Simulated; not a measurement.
# C2H5F2N: results and run times by method

C2H5F2N (SMILES [NH3+][C](F)CF) has 10 atoms, and is taken here with a charge of +1 and with spin multiplicity 2. A run at the r²SCAN-D4/def2-SVP level (95 basis functions) finished in 1.9 s, on 2 threads of an Intel Xeon 6975P-C (Granite Rapids). Every run below took under ten seconds.

Neighbour distances include: C–F 1.32 to 1.36 Å, C–N 1.46 Å, C–C 1.49 Å, N–H 1.04 Å. Single points, run with an electronic-structure code. Settings: unrestricted. Each run used 2 threads of an Intel Xeon 6975P-C (Granite Rapids).
- r²SCAN-D4 (def2-SVP, 95 functions; no search from other starts): 1.9 s; energy −332.90022 hartree
- HF (STO-3G, 30 functions): 0.16 s; energy −327.29618 hartree

No ratio is drawn from the two times, since the runs differ in settings.

The r²SCAN-D4/def2-SVP run was launched with `dft run input.yaml --threads 2 --pin off --max-ram 4350MiB --events-out events.jsonl --progress --plain --runs-dir runs`.

Times are wall-clock times, each measured once on a host shared with other jobs, which makes it rough. The times of the program are those of a development build of December 2026. Unless noted, its times include a search for a lower state from other starts. The results hold for the settings shown, and need not be converged.
